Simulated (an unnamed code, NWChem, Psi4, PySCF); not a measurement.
# Timings for PbS: PBE, CCSD(T) and more

PbS (SMILES [S][Pb]) has 2 atoms, and is taken here as neutral and with spin multiplicity 1. A run at the CCSD(T)/def2-TZVPP level (92 basis functions) finished in 7.2 s in the unnamed code, on 1 thread of an Arm Neoverse V2.

Neighbour distances: Pb–S 2.29 Å. Single points, run with the unnamed code. Settings: def2-TZVPP (92 functions); core potential. Hardware for each run: 1 thread of an Arm Neoverse V2.

| Method | Energy (hartree) | Correlation energy (hartree) | HOMO–LUMO gap (eV) | Wall time | Notes |
| --- | --- | --- | --- | --- | --- |
| PBE | −590.98752 | – | 2.97 | 3.9 s |  |
| revPBE | −591.13464 | – | 2.98 | 3.9 s |  |
| r²SCAN | −591.18375 | – | 3.30 | 7.8 s |  |
| HF | −589.41530 | – | 9.18 | 2.4 s |  |
| B3LYP | −591.20772 | – | 4.14 | 5.1 s |  |
| PBE0 | −590.98028 | – | 4.56 | 4.8 s |  |
| ωB97M-V | −591.02198 | – | 8.24 | 40 s |  |
| PBE-QIDH | −590.66748 | – | – | 6.9 s | 9 frozen orbitals |
| MP2 | −589.97849 | −0.56318 | – | 2.3 s | 9 frozen orbitals |
| RPA@PBE | −590.14995 | −0.76780 | – | 6.9 s | 9 frozen orbitals |
| CCSD(T) | −589.98091 | −0.56561 | – | 7.2 s | 9 frozen orbitals |

At the same numerical settings on the same kind of machine, PBE0 took about 1.2 times as long as PBE, PBE-QIDH about 1.8 times and RPA@PBE about 1.8 times. No ratio to PBE is drawn for ωB97M-V, MP2 or CCSD(T), because of different settings or possibly different loads on the hosts. MP2 gives 100 % of the correlation energy of CCSD(T).

The geometry is the same as above. Single points, computed with Psi4 1.11. Settings: def2-TZVPP (92 functions); core potential.

| Method | Energy (hartree) | Correlation energy (hartree) | HOMO–LUMO gap (eV) | Dipole (D) | Hardware | Notes |
| --- | --- | --- | --- | --- | --- | --- |
| PBE | −590.98752 | – | 2.97 | 3.76 | 1 thread, AMD EPYC 9R45 (Zen 5) |  |
| r²SCAN | −591.18371 | – | 3.30 | 3.99 | 1 thread, AMD EPYC 9R45 (Zen 5) | also forces |
| HF | −589.41530 | – | 9.18 | 5.06 | 1 thread, Intel Xeon Platinum 8488C (Sapphire Rapids) | also forces |
| HSE06 | −590.99664 | – | 3.79 | 4.12 | 1 thread, Intel Xeon at 2.5 GHz (Skylake/Cascade Lake) |  |
| B2PLYP | −590.77279 | – | – | – | 1 thread, Intel Xeon 6975P-C (Granite Rapids) | 9 frozen orbitals; density fitting for correlation |
| MP2 | −589.97849 | −0.56318 | – | – | 1 thread, Intel Xeon Platinum 8488C (Sapphire Rapids) | 9 frozen orbitals |
| MP3 | −589.94855 | −0.53325 | – | – | 1 thread, Intel Xeon at 2.5 GHz (Skylake/Cascade Lake) | 9 frozen orbitals |
| CCSD | −589.95700 | −0.54170 | – | – | 1 thread, Intel Xeon Platinum 8488C (Sapphire Rapids) | 9 frozen orbitals |

MP2 gives 104 % of the correlation energy of CCSD.

The geometry is the same as above. Single points, computed with PySCF 2.14.0. Settings: core potential.

| Method | Basis | Energy (hartree) | Correlation energy (hartree) | HOMO–LUMO gap (eV) | Dipole (D) | Hardware | Notes |
| --- | --- | --- | --- | --- | --- | --- | --- |
| PBE | def2-TZVPP (92 functions) | −590.98752 | – | 2.97 | 3.76 | 1 thread, Arm Neoverse V1 |  |
| r²SCAN | def2-TZVPP (92 functions) | −591.18373 | – | 3.30 | 3.99 | 1 thread, Arm Neoverse V1 |  |
| B3LYP | def2-TZVPP (92 functions) | −591.20772 | – | 4.14 | 4.01 | 1 thread, Arm Neoverse V1 |  |
| B2PLYP | def2-TZVPP (92 functions) | −590.77279 | – | – | – | 1 thread, Arm Neoverse V1 | 9 frozen orbitals |
| MP2 | def2-TZVP (87 functions) | −589.97583 | −0.56056 | – | – | 1 thread, Intel Xeon at 2.7 GHz | 9 frozen orbitals; also forces |
| CCSD(T) | def2-TZVPP (92 functions) | −589.98091 | −0.56561 | – | – | 1 thread, Arm Neoverse V1 | 9 frozen orbitals |

The geometry is the same as above. Single points, computed with NWChem 7.3.0. Settings: def2-TZVPP (92 functions); core potential.

| Method | Energy (hartree) | Correlation energy (hartree) | HOMO–LUMO gap (eV) | Dipole (D) | Hardware | Notes |
| --- | --- | --- | --- | --- | --- | --- |
| PBE | −590.98752 | – | 2.97 | 3.76 | 1 thread, AMD EPYC 7R43 (Zen 3) | also forces |
| r²SCAN | −591.18375 | – | 3.30 | 3.99 | 1 thread, AMD EPYC 7571 | also forces |
| HF | −589.41530 | – | – | – | 1 thread, AMD EPYC 7R43 (Zen 3) | also forces |
| B3LYP | −591.20772 | – | 4.14 | 4.01 | 1 thread, AMD EPYC 7571 | also forces |
| B2PLYP | −590.77279 | – | – | – | 1 thread, AMD EPYC 7571 | 9 frozen orbitals |
| MP2 | −589.97849 | −0.56318 | – | – | 1 thread, AMD EPYC 7R43 (Zen 3) | 9 frozen orbitals; also forces |
| CCSD(T) | −589.98091 | −0.56561 | – | – | 1 thread, AMD EPYC 7R43 (Zen 3) | 9 frozen orbitals |

MP2 gives 100 % of the correlation energy of CCSD(T).

The CCSD(T)/def2-TZVPP (unnamed code) run was launched with `dft run input.yaml --threads 1 --pin off --max-ram 3480MiB --events-out events.jsonl --progress --plain --runs-dir runs`.

Each time is the wall time of a single run on a host shared with other jobs, which makes it rough. The times of the unnamed code are those of a development build of December 2026. Unless noted, its times include a search for a lower state from other starts. The results hold for the settings shown, and need not be converged.
